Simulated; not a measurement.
# Timings for In9Sb9H24: PBE and PBE0

In9Sb9H24 has 42 atoms, and is taken here with a charge of −1 and with spin multiplicity 2. A run at the PBE0-D4/def2-TZVP level (1044 basis functions) took 41 s, on one NVIDIA H100 GPU and 5 threads of an AMD EPYC 7R13 (Zen 3). Every run below took under a minute.

Neighbour distances: In–Sb 2.85 to 2.96 Å, Sb–H 1.72 Å, In–H 1.74 to 1.75 Å. Single points, computed with an electronic-structure code. Settings: def2-TZVP (1044 functions); unrestricted; no search from other starts; density fitting; core potential. Each run used one NVIDIA H100 GPU and 5 threads of an AMD EPYC 7R13 (Zen 3).

| Method | Energy (hartree) | Wall time | Notes |
| --- | --- | --- | --- |
| PBE-D4 | −3888.38353 | 31 s | started from an earlier run |
| PBE0-D4 | −3888.50416 | 41 s |  |

No ratio is drawn from the two times, since the runs differ in settings.

The PBE0-D4 run was launched with `dft run in.yaml --threads 5 --pin off --events-out ev --progress --plain --max-ram 66560MiB --backend cuda --devices 0, --max-vram 37GiB`.

Each time is the wall time of a single run on a host shared with other jobs, which makes it rough. Other jobs may have used the GPU too. The program was a development build of December 2026, and later builds may differ in speed. The results hold for the settings shown, and need not be converged.
